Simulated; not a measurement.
# B2SiH5 at 6 levels of theory: results, times and hardware

B2SiH5 (SMILES B[B][SiH3]) has 8 atoms, and is taken here as neutral and with spin multiplicity 2. A run at the CCSD(T)/def2-TZVPP level (174 basis functions) took 68 s, on 2 threads of an Arm Neoverse V2. Every run below took under five minutes.

Neighbour distances: B–Si 1.99 Å, B–B 1.57 Å, Si–H 1.49 Å, B–H 1.20 Å. Single points, computed with an electronic-structure code. Settings: def2-TZVPP (174 functions); unrestricted. Each run used 2 threads of an Arm Neoverse V2.
- PBE-D4: 2.5 s; energy −341.86412 hartree
- r²SCAN-D4: 6.0 s; energy −342.04459 hartree
- B3LYP-D4: 3.4 s; energy −342.15509 hartree
- PBE0-D4: 3.6 s; energy −341.91038 hartree
- ωB97M-V: 12 s; energy −342.04044 hartree
- CCSD(T) (7 frozen orbitals): 68 s; energy −341.51021 hartree, correlation energy −0.36566 hartree

No ratio to PBE-D4 is drawn for the higher levels, because of different settings or searches for a lower state.

The CCSD(T) run was launched with `dft run in.yaml --threads 2 --pin off --events-out ev --progress --plain --max-ram 4352MiB`.

Each time is the wall time of a single run on a shared host, where other jobs can slow it. The program was a development build of December 2026, and later builds may differ in speed. Unless noted, its times include a search for a lower state from other starts. Results belong to these settings; their convergence is not shown here.
